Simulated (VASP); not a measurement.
# The cost of calculations on RhBr2F

The system is a crystal of composition RhBr2F. A run at the r²SCAN level (4 atoms, 10×10×10 k mesh) needed 44 min in VASP, with 1 MPI rank on an Intel Xeon.

Cell: 4 atoms, space group Cmmm, edges of 7.419, 7.419 and 3.660 Å, angles of 90°, 90° and 148.1°, 26.65 Å³ per atom. Single points with forces and stress, run with VASP 6.6.1. Settings: a 10×10×10 k mesh; no spin polarisation.
- PBE (plane waves to 600 eV with PAW (Br, F, Rh_pv); also fields on a grid): 12 min with 1 MPI rank on an AMD EPYC (Zen 5); no gap, pressure 0.0 GPa, largest force 0.004 eV/Å
- r²SCAN (plane waves to 660 eV with PAW (Br, F, Rh_pv)): 44 min with 1 MPI rank on an Intel Xeon; gap 0.35 eV, pressure −1.6 GPa, largest force 0.069 eV/Å

No ratio is drawn from the two times, since the runs differ in hardware and settings. The time of r²SCAN includes a first step with PBE, which took 13 min.

Each step of the r²SCAN run was launched with `mpirun -np 1 vasp_std > vasp.out`.

Each time is the wall time of a single run on a host shared with other jobs, which makes it rough. Gaps are read on the k mesh, which can miss the band edges. The results hold for the settings shown, and need not be converged.
